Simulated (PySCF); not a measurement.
# What BP86 and ωB97X cost for C2H8FO2Si

C2H8FO2Si (SMILES CO[SiH2-](F)OC) has 14 atoms, and is taken here with a charge of −1 and with spin multiplicity 1. A run at the ωB97X-D3(BJ)/ma-def2-SVP level (152 basis functions) finished in 6.1 s in PySCF, on 1 thread of an Arm Neoverse V1.

Neighbour distances include: Si–F 1.74 Å, Si–O 1.71 to 1.82 Å, C–O 1.37 to 1.38 Å, Si–H 1.52 Å. Single points, run with PySCF 2.14.0 (with in-house routines). Settings: density fitting. Hardware for each run: 1 thread of an Arm Neoverse V1.
- BP86-D3(BJ) (6-31G, 74 functions): 7.2 s; energy −620.79679 hartree, HOMO–LUMO gap 6.16 eV
- ωB97X-D3(BJ) (ma-def2-SVP, 152 functions): 6.1 s; energy −620.72462 hartree, HOMO–LUMO gap 9.78 eV

No cost ratio is given, since the runs differ in settings.

Each time is the wall time of a single run on a shared host, where other jobs can slow it. The results hold for the settings shown, and need not be converged.
